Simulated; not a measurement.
# The cost of calculations on Be4O4

Be4O4 has 8 atoms, and is taken here as neutral and with spin multiplicity 3, which need not be its ground state. A run at the B2PLYP/def2-mTZVP level (140 basis functions) finished in 22 s, on 4 threads of an Arm Neoverse V1. Every run below took under a minute.

Neighbour distances: Be–O 1.46 Å. Single points, run with an electronic-structure code. Settings: unrestricted; no search from other starts. Each run used 4 threads of an Arm Neoverse V1.

| Method | Basis | Energy (hartree) | Wall time | Notes |
| --- | --- | --- | --- | --- |
| PBE-D4 | def2-TZVP (200 functions) | −359.87939 | 4.7 s | started from an earlier run |
| r²SCAN-D4 | def2-TZVP (200 functions) | −360.11984 | 23 s | started from an earlier run |
| PBE0-D4 | def2-TZVP (200 functions) | −359.85781 | 14 s |  |
| B2PLYP | def2-mTZVP (140 functions) | −359.96852 | 22 s | 4 frozen orbitals; also forces |

No ratio to PBE-D4/def2-TZVP is drawn for r²SCAN-D4/def2-TZVP, PBE0-D4/def2-TZVP or B2PLYP/def2-mTZVP, because of different settings or a start from an earlier run.

The B2PLYP/def2-mTZVP run was launched with `dft run in.yaml --threads 4 --pin off --events-out ev --progress --plain --max-ram 3916MiB`.

Times are wall-clock times, each measured once on a host shared with other jobs, which makes it rough. The program was a development build of December 2026, and later builds may differ in speed. Results belong to these settings; their convergence is not shown here.
